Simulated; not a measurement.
# What PBE and PBE0 cost for C4H12N2W

C4H12N2W has 19 atoms, and is taken here with a charge of −1 and with spin multiplicity 2. A run at the PBE0-D4/def2-TZVPD level (373 basis functions) took 32 s, on 4 threads of an Arm Neoverse V2. Every run below took under a minute.

Neighbour distances: W–N 1.77 Å, W–C 2.14 Å, C–N 1.42 Å, C–H 1.11 Å. Single points, computed with an electronic-structure code. Settings: def2-TZVPD (373 functions); unrestricted; no search from other starts; core potential. Each run used 4 threads of an Arm Neoverse V2.

| Method | Energy (hartree) | Wall time | Notes |
| --- | --- | --- | --- |
| PBE-D4 | −336.10904 | 19 s | started from an earlier run |
| LC-ωPBE | −336.23429 | 18 s | started from an earlier run |
| PBE0-D4 | −336.07142 | 32 s |  |

No ratio to PBE-D4 is drawn for LC-ωPBE or PBE0-D4, because of different settings or a start from an earlier run. The highest filled level lies above zero in at least one run, where the extra charge is then held only by the finite basis.

The PBE0-D4 run was launched with `dft run in.yaml --threads 4 --pin off --events-out ev --progress --plain --max-ram 4787MiB`.

Times are wall-clock times, each measured once on a shared host, where other jobs can slow it. The times of the program are those of a development build of December 2026. Results belong to these settings; their convergence is not shown here.
